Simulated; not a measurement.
C2HCl3: results and run times by method

C2HCl3 (SMILES ClC=C(Cl)Cl) has 6 atoms, and is taken here as neutral and with spin multiplicity 3, which need not be its ground state. A run at the B3LYP-D4/def2-TZVP level (179 basis functions) finished in 2.3 s, on 4 threads of an Intel Xeon 6975P-C (Granite Rapids). Every run below took under a minute.

Neighbour distances: C–Cl 1.72 to 1.73 Å, C–C 1.33 Å, C–H 1.08 Å. Single point with forces, run with an electronic-structure code. Settings: def2-TZVP (179 functions); unrestricted. B3LYP-D4 took 2.3 s on 4 threads of an Intel Xeon 6975P-C (Granite Rapids). Result: energy −1457.36775 hartree, dipole 0.63 D.

Another geometry was used too. Neighbour distances: C–Cl 1.70 to 1.71 Å, C–C 1.33 Å, C–H 1.08 Å. Single point, run with an electronic-structure code. Settings: def2-TZVP (179 functions); unrestricted. HF took 10 s on 1 thread of an Arm Neoverse V2. Result: energy −1454.72582 hartree.

The B3LYP-D4 run was launched with:
    dft run input.yaml --threads 4 --pin off --max-ram 11264MiB --backend cpu --events-out ev --progress --plain --runs-dir out

Each time is the wall time of a single run on a shared host, where other jobs can slow it. The times of the program are those of a development build of December 2026. Unless noted, its times include a search for a lower state from other starts. The results hold for the settings shown, and need not be converged.
